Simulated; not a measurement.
C2H9BClP at 11 levels of theory: results, times and hardware

C2H9BClP (SMILES C[B-](C)([PH3+])Cl) has 14 atoms, and is taken here as neutral and with spin multiplicity 1. A run at the CCSD(T)/def2-TZVPP level (303 basis functions) took 23 min, on 4 threads of an Arm Neoverse N1.

Neighbour distances include: B–Cl 1.89 Å, B–P 2.00 Å, B–C 1.60 Å, P–H 1.41 Å. Single points, run with an electronic-structure code. Hardware for each run: 4 threads of an Arm Neoverse N1.

Method     Basis                       Energy (hartree)  Correlation energy (hartree)  HOMO–LUMO gap (eV)  Dipole (D)  Wall time  Notes
LDA        def2-TZVPP (303 functions)  −904.31172        –                             5.39                –           3.0 s
revPBE-D4  def2-TZVPP (303 functions)  −907.99408        –                             5.47                –           4.8 s
B97M-V     def2-TZVPP (303 functions)  −907.94893        –                             5.95                –           23 s
r²SCAN-D4  def2-TZVPP (303 functions)  −908.01882        –                             6.05                4.36        12 s       also forces
HSE06-D4   def2-TZVPP (303 functions)  −907.71018        –                             6.88                –           8.5 s
PBE0-D4    def2-TZVPP (303 functions)  −907.73328        –                             7.66                –           8.5 s
ωB97X-V    def2-TZVPP (303 functions)  −907.99383        –                             12.01               –           19 s
B2PLYP     def2-TZVPP (303 functions)  −907.77439        –                             –                   –           14 s       13 frozen orbitals
MP2        def2-QZVPP (581 functions)  −906.92747        −0.90059                      –                   –           61 s       13 frozen orbitals
RPA@PBE    def2-TZVPP (303 functions)  −907.39553        −1.45511                      –                   –           13 s       13 frozen orbitals
CCSD(T)    def2-TZVPP (303 functions)  −906.94447        −0.94539                      –                   –           23 min     13 frozen orbitals

At the same numerical settings on the same kind of machine, B2PLYP/def2-TZVPP took about 4.6 times as long as LDA/def2-TZVPP, RPA@PBE/def2-TZVPP about 4.2 times and CCSD(T)/def2-TZVPP about 470 times. No ratio to LDA/def2-TZVPP is drawn for r²SCAN-D4/def2-TZVPP or MP2/def2-QZVPP, since the runs differ in settings.

The CCSD(T)/def2-TZVPP run was launched with:
    dft run in.yaml --threads 4 --pin off --events-out ev --progress --plain --max-ram 10444MiB

Each time is the wall time of a single run on a shared host, where other jobs can slow it. The times of the program are those of a development build of December 2026. Unless noted, its times include a search for a lower state from other starts. The results hold for the settings shown, and need not be converged.
